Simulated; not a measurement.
# What PBE and r²SCAN cost for InGaO3

The system is a crystal of composition InGaO3. A relaxation of cell and atoms at the r²SCAN level (10 atoms, 9×9×4 k mesh) took 2.1 min, on 1 thread of an Arm Neoverse V2. Every run below took under five minutes.

Starting cell: 10 atoms, space group P6_3/mmc, edges of 3.366, 3.366 and 12.185 Å, angles of 90°, 90° and 120°, 11.96 Å³ per atom. Relaxations of cell and atoms, computed with an electronic-structure code. Settings: no spin polarisation.

| Method | Basis | k mesh | Relaxed volume (Å³/atom) | Gap (eV) | Wall time | Hardware |
| --- | --- | --- | --- | --- | --- | --- |
| PBE | PAW, 420 eV | 12×12×4 | 11.97 | 1.34 | 3.6 min | 1 thread, Intel Xeon at 2.5 GHz (Skylake/Cascade Lake) |
| r²SCAN | PAW, 500 eV | 9×9×4 | 11.50 | 2.23 | 2.1 min | 1 thread, Arm Neoverse V2 |

No ratio is drawn from the two times, since the runs differ in hardware and settings.

The r²SCAN run was launched with `dft run input.yaml --threads 1 --pin off --max-ram 2560MiB --backend cpu --events-out ev --progress --plain --runs-dir out`.

Each time is the wall time of a single run on a shared host, where other jobs can slow it. The program was a development build of December 2026, and later builds may differ in speed. Gaps are read on the k mesh, which can miss the band edges. Results belong to these settings; their convergence is not shown here.
